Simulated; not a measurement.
# How long does r²SCAN take for Sc2Hf6O15?

The system is a periodic cell of composition Sc2Hf6O15. A relaxation of cell and atoms at the r²SCAN level (23 atoms, 2×4×4 k mesh) took 3.6 min, on 8 threads of an Intel Xeon Platinum 8175M (Skylake).

Starting cell: 23 atoms, space group P1, edges of 10.188, 5.151 and 5.276 Å, angles of 90°, 99.6° and 90°, 11.87 Å³ per atom. Relaxations of cell and atoms, run with an electronic-structure code. Settings: a 2×4×4 k mesh; no spin polarisation.
- PBE (plane waves to 420 eV with PAW (an earlier set)): 2.3 min on 8 threads of an Intel Xeon 6975P-C (Granite Rapids); relaxed volume 12.50 Å³/atom, gap 4.15 eV
- PBEsol (plane waves to 420 eV with PAW (an earlier set)): 56 s on 8 threads of an Intel Xeon 6975P-C (Granite Rapids); relaxed volume 11.90 Å³/atom, gap 3.24 eV
- r²SCAN (plane waves to 500 eV with PAW (an earlier set)): 3.6 min on 8 threads of an Intel Xeon Platinum 8175M (Skylake); relaxed volume 12.03 Å³/atom, gap 3.67 eV

No ratio to PBE is drawn for r²SCAN, since the runs differ in hardware and settings.

The r²SCAN run was launched with `dft run input.yaml --threads 8 --pin off --max-ram 24576MiB --backend cpu --events-out ev --progress --plain --runs-dir out`.

Each time is the wall time of a single run on a shared host, where other jobs can slow it. The program was a development build of December 2026, and later builds may differ in speed. Gaps are read on the k mesh, which can miss the band edges. Results belong to these settings; their convergence is not shown here.
